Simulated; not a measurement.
What r²SCAN and PBE0 cost for C2H6F2Sn

C2H6F2Sn (SMILES [CH3][Sn]([CH3])([F])[F]) has 11 atoms, and is taken here as neutral and with spin multiplicity 3, which need not be its ground state. A run at the PBE0/def2-SVPD level (166 basis functions) took 5.1 s, on 2 threads of an Intel Xeon 6975P-C (Granite Rapids). Every run below took under ten seconds.

Neighbour distances: Sn–F 1.95 Å, Sn–C 2.15 Å, C–H 1.10 Å. Single point, computed with an electronic-structure code. Settings: def2-SVPD (166 functions); unrestricted; core potential. PBE0 took 5.1 s on 2 threads of an Intel Xeon 6975P-C (Granite Rapids). Result: energy −493.18239 hartree.

Another geometry was used too. Neighbour distances: Sn–F 1.99 Å, Sn–C 2.20 Å, C–H 1.08 to 1.09 Å. Single point, computed with an electronic-structure code. Settings: def2-SVP (112 functions); unrestricted; no search from other starts; core potential. r²SCAN-D4 took 1.9 s on 2 threads of an Intel Xeon 6975P-C (Granite Rapids). Result: energy −493.40869 hartree.

The PBE0/def2-SVPD run was launched with:
    dft run input.yaml --threads 2 --pin off --max-ram 4350MiB --events-out events.jsonl --progress --plain --runs-dir runs

Each time is the wall time of a single run on a host shared with other jobs, which makes it rough. The program was a development build of December 2026, and later builds may differ in speed. Unless noted, its times include a search for a lower state from other starts. The results hold for the settings shown, and need not be converged.
